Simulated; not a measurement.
# CH4BCaF at 2 levels of theory: results, times and hardware

CH4BCaF has 8 atoms, and is taken here as neutral and with spin multiplicity 1. A run at the r²SCAN-D4/def2-SVP level (86 basis functions) needed 1.2 s, on 2 threads of an Arm Neoverse V2. Every run below took under ten seconds.

Neighbour distances include: Ca–F 1.86 Å, Ca–C 2.35 Å, Ca–B 2.44 Å, B–C 1.50 Å. Single points, computed with an electronic-structure code. Each one ran with 2 threads of an Arm Neoverse V2.
- r²SCAN-D4 (def2-SVP, 86 functions; no search from other starts): 1.2 s; energy −842.51112 hartree
- HF (STO-3G, 32 functions): 0.12 s; energy −831.95603 hartree

No ratio is drawn from the two times, since the runs differ in settings.

The r²SCAN-D4/def2-SVP run was launched with `dft run input.yaml --threads 2 --pin off --max-ram 4350MiB --events-out events.jsonl --progress --plain --runs-dir runs`.

Times are wall-clock times, each measured once on a host shared with other jobs, which makes it rough. The program was a development build of December 2026, and later builds may differ in speed. Unless noted, its times include a search for a lower state from other starts. The results hold for the settings shown, and need not be converged.
